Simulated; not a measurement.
The cost of calculations on SnSi4N2H12

SnSi4N2H12 has 19 atoms, and is taken here with a charge of +1 and with spin multiplicity 2. A run at the B3LYP-D4/def2-TZVP level (332 basis functions) took 26 s, on 4 threads of an Intel Xeon at 2.7 GHz, building on an earlier run. Every run below took under five minutes.

Neighbour distances: Sn–N 2.08 to 2.13 Å, Si–N 1.74 to 1.76 Å, Si–H 1.49 to 1.50 Å. Single points, computed with an electronic-structure code. Settings: def2-TZVP (332 functions); unrestricted; no search from other starts; core potential. Each one ran with 4 threads of an Intel Xeon at 2.7 GHz.

Method    Energy (hartree)  Wall time  Notes
PBE-D4    −1488.13545       15 s       started from an earlier run
B3LYP-D4  −1489.07440       26 s       started from an earlier run
PBE0-D4   −1488.26007       27 s

No ratio to PBE-D4 is drawn for B3LYP-D4 or PBE0-D4, because of different settings or a start from an earlier run.

The starting geometry is the same as above. Geometry optimisation, run with an electronic-structure code. Settings: def2-SVP (186 functions); unrestricted; no search from other starts; core potential. r²SCAN-D4 took 67 s on 4 threads of an Intel Xeon at 2.7 GHz. Result: energy −1488.24404 hartree.

The B3LYP-D4/def2-TZVP run was launched with:
    dft run in.yaml --threads 4 --pin off --events-out ev --progress --plain --max-ram 4787MiB

Times are wall-clock times, each measured once on a host shared with other jobs, which makes it rough. The program was a development build of December 2026, and later builds may differ in speed. Results belong to these settings; their convergence is not shown here.
